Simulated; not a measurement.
# How long does r²SCAN take for CuH?

The system is a crystal of composition CuH. A run at the r²SCAN level (4 atoms, 15×15×8 k mesh) finished in 40 s, on 1 thread of an Arm Neoverse V2. Every run below took under a minute.

Cell: 4 atoms, space group P-3m1, edges of 2.840, 2.840 and 4.685 Å, angles of 90°, 90° and 120°, 8.18 Å³ per atom. Single points with forces, stress, Bader charges and fields on a grid, run with an electronic-structure code. Settings: plane waves to 500 eV with PAW; a 15×15×8 k mesh; no spin polarisation. Each one ran with 1 thread of an Arm Neoverse V2.

| Method | Gap (eV) | Pressure (GPa) | Largest force (eV/Å) | Wall time |
| --- | --- | --- | --- | --- |
| LDA | none | −9.7 | 0.092 | 37 s |
| r²SCAN | none | −3.4 | 0.159 | 40 s |

No cost ratio is given, since the runs differ in settings.

The r²SCAN run was launched with `dft run input.yaml --threads 1 --pin off --max-ram 2560MiB --backend cpu --events-out ev --progress --plain --runs-dir out`.

Each time is the wall time of a single run on a host shared with other jobs, which makes it rough. The times of the program are those of a development build of December 2026. The results hold for the settings shown, and need not be converged.
